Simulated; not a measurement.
# The cost of calculations on Ge2H4OClF

Ge2H4OClF (SMILES [OH][Ge]([F])([Cl])[GeH3]) has 9 atoms, and is taken here as neutral and with spin multiplicity 1. A run at the CCSD(T)/def2-TZVPP level (256 basis functions) finished in 8.5 s, on one NVIDIA H100 GPU and 2 threads of an AMD EPYC 7R13 (Zen 3). Every run below took under a minute.

Neighbour distances include: Ge–Ge 2.42 Å, Ge–Cl 2.15 Å, Ge–F 1.74 Å, Ge–O 1.76 Å. Single points, run with an electronic-structure code.

| Method | Basis | Energy (hartree) | Correlation energy (hartree) | HOMO–LUMO gap (eV) | Dipole (D) | Wall time | Hardware | Notes |
| --- | --- | --- | --- | --- | --- | --- | --- | --- |
| LDA | def2-TZVPP (256 functions) | −4782.90513 | – | 5.75 | – | 2.5 s | 2 threads, AMD EPYC 7R13 (Zen 3) |  |
| revPBE-D4 | def2-TZVPP (256 functions) | −4791.45111 | – | 5.95 | – | 3.5 s | 2 threads, AMD EPYC 7R13 (Zen 3) |  |
| B97M-V | def2-TZVPP (256 functions) | −4790.94809 | – | 6.68 | – | 14 s | 2 threads, AMD EPYC 7R13 (Zen 3) |  |
| r²SCAN-D4 | def2-TZVPP (256 functions) | −4791.77967 | – | 6.54 | 1.90 | 9.0 s | 2 threads, AMD EPYC 7R13 (Zen 3) | also forces |
| HSE06-D4 | def2-TZVPP (256 functions) | −4791.04147 | – | 7.37 | – | 8.0 s | 2 threads, AMD EPYC 7R13 (Zen 3) |  |
| LC-ωPBE | def2-TZVPP (256 functions) | −4791.13397 | – | 12.94 | – | 4.8 s | 2 threads, AMD EPYC 7R13 (Zen 3) |  |
| PBE0-D4 | def2-TZVPP (256 functions) | −4791.05585 | – | 8.13 | – | 8.0 s | 2 threads, AMD EPYC 7R13 (Zen 3) |  |
| B2PLYP | def2-TZVPP (256 functions) | −4790.93385 | – | – | – | 11 s | 2 threads, AMD EPYC 7R13 (Zen 3) | 25 frozen orbitals |
| MP2 | def2-QZVPP (482 functions) | −4788.97324 | −1.77948 | – | – | 9.0 s | 1 × NVIDIA H100 + 2 threads, AMD EPYC 7R13 (Zen 3) | 25 frozen orbitals |
| RPA@PBE | def2-TZVPP (256 functions) | −4788.83083 | −1.84141 | – | – | 9.0 s | 2 threads, AMD EPYC 7R13 (Zen 3) | 25 frozen orbitals |
| CCSD(T) | def2-TZVPP (256 functions) | −4788.34497 | −1.25699 | – | – | 8.5 s | 1 × NVIDIA H100 + 2 threads, AMD EPYC 7R13 (Zen 3) | 25 frozen orbitals |

At the same numerical settings on the same kind of machine, PBE0-D4/def2-TZVPP took about 3.2 times as long as LDA/def2-TZVPP, B2PLYP/def2-TZVPP about 4.5 times and RPA@PBE/def2-TZVPP about 3.7 times. No ratio to LDA/def2-TZVPP is drawn for r²SCAN-D4/def2-TZVPP, MP2/def2-QZVPP or CCSD(T)/def2-TZVPP, since the runs differ in hardware or settings.

The CCSD(T)/def2-TZVPP run was launched with `dft run in.yaml --threads 2 --pin off --events-out ev --progress --plain --max-ram 32768MiB --backend cuda --devices 0, --max-vram 18GiB`.

Times are wall-clock times, each measured once on a host shared with other jobs, which makes it rough. Other jobs may have used the GPU too. The times of the program are those of a development build of December 2026. Unless noted, its times include a search for a lower state from other starts. Results belong to these settings; their convergence is not shown here.
